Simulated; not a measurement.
# What HF and r²SCAN cost for CH5BFSi

CH5BFSi (SMILES FB[CH][SiH3]) has 9 atoms, and is taken here as neutral and with spin multiplicity 2. A run at the r²SCAN-D4/def2-SVP level (85 basis functions) needed 2.2 s, on 2 threads of an Arm Neoverse V1. Every run below took under ten seconds.

Neighbour distances include: Si–C 1.87 Å, B–F 1.33 Å, B–C 1.52 Å, Si–H 1.46 to 1.47 Å. Single points, computed with an electronic-structure code. Settings: unrestricted. Hardware for each run: 2 threads of an Arm Neoverse V1.
- r²SCAN-D4 (def2-SVP, 85 functions; no search from other starts): 2.2 s; energy −454.96209 hartree
- HF (STO-3G, 29 functions): 0.14 s; energy −448.34978 hartree

No ratio is drawn from the two times, since the runs differ in settings.

The r²SCAN-D4/def2-SVP run was launched with `dft run input.yaml --threads 2 --pin off --max-ram 4350MiB --events-out events.jsonl --progress --plain --runs-dir runs`.

Times are wall-clock times, each measured once on a shared host, where other jobs can slow it. The times of the program are those of a development build of December 2026. Unless noted, its times include a search for a lower state from other starts. The results hold for the settings shown, and need not be converged.
